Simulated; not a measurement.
# What r²SCAN and CCSD(T) cost for C6H4BrFO

C6H4BrFO (SMILES Oc1ccc(Br)c(F)c1) has 13 atoms, and is taken here as neutral and with spin multiplicity 1. A run at the CCSD(T)/def2-SVP level (164 basis functions) finished in 2.3 min, on 2 threads of an Intel Xeon at 2.7 GHz.

Neighbour distances include: C–Br 1.89 Å, C–F 1.33 Å, C–O 1.35 Å, C–C 1.39 to 1.40 Å. Single points, computed with an electronic-structure code. Hardware for each run: 2 threads of an Intel Xeon at 2.7 GHz.

| Method | Basis | Energy (hartree) | Correlation energy (hartree) | Wall time | Notes |
| --- | --- | --- | --- | --- | --- |
| MP2 | def2-TZVPP (352 functions) | −2978.09247 | −1.69306 | 31 s | 17 frozen orbitals |
| CCSD(T) | def2-SVP (164 functions) | −2977.06310 | −1.44882 | 2.3 min | 17 frozen orbitals |

No cost ratio is given, since the runs differ in settings.

Another geometry was used too. Neighbour distances include: C–Br 1.90 Å, C–F 1.34 Å, C–O 1.35 Å, C–C 1.38 to 1.39 Å. Single point, run with an electronic-structure code. Settings: def2-SVP (164 functions); no search from other starts. r²SCAN-D4 took 3.3 s on 2 threads of an Intel Xeon at 2.7 GHz. Result: energy −2979.43305 hartree.

The CCSD(T)/def2-SVP run was launched with `dft run input.yaml --threads 2 --pin off --max-ram 5220MiB --events-out events.jsonl --progress --plain --runs-dir runs`.

Times are wall-clock times, each measured once on a host shared with other jobs, which makes it rough. The times of the program are those of a development build of December 2026. Unless noted, its times include a search for a lower state from other starts. The results hold for the settings shown, and need not be converged.
